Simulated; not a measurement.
# Timings for NbS3: PBE, CCSD(T) and more

NbS3 has 4 atoms, and is taken here with a charge of −1 and with spin multiplicity 1. A run at the CCSD(T)/def2-TZVPPD level (209 basis functions) finished in 96 s, on 4 threads of an Arm Neoverse V2, building on an earlier run. Every run below took under five minutes.

Neighbour distances: Nb–S 2.17 to 2.20 Å, S–S 2.01 Å. Single points, computed with an electronic-structure code. Settings: no search from other starts; core potential; started from an earlier run. Hardware for each run: 4 threads of an Arm Neoverse V2.

| Method | Basis | Energy (hartree) | Correlation energy (hartree) | HOMO–LUMO gap (eV) | Wall time | Notes |
| --- | --- | --- | --- | --- | --- | --- |
| PBE-D4 | def2-TZVPD (178 functions) | −1251.22980 | – | 0.48 | 2.0 s | also forces |
| revPBE-D4 | def2-TZVPD (178 functions) | −1251.55352 | – | 0.49 | 1.6 s |  |
| r²SCAN-D4 | def2-TZVPD (178 functions) | −1251.64154 | – | 0.69 | 4.4 s |  |
| B3LYP-D4 | def2-TZVPD (178 functions) | −1251.77032 | – | 1.84 | 2.9 s |  |
| PBE0-D4 | def2-TZVPD (178 functions) | −1251.26141 | – | 2.18 | 2.8 s |  |
| CCSD(T) | def2-TZVPPD (209 functions) | −1250.11434 | −1.07523 | – | 96 s | 15 frozen orbitals |

No ratio to PBE-D4/def2-TZVPD is drawn for the higher levels, since the runs differ in settings. The T1 diagnostic reaches 0.045, so coupled cluster is less dependable here than usual.

The CCSD(T)/def2-TZVPPD run was launched with `dft run in.yaml --threads 4 --pin off --events-out ev --progress --plain --max-ram 3916MiB`.

Each time is the wall time of a single run on a host shared with other jobs, which makes it rough. The times of the program are those of a development build of December 2026. The results hold for the settings shown, and need not be converged.
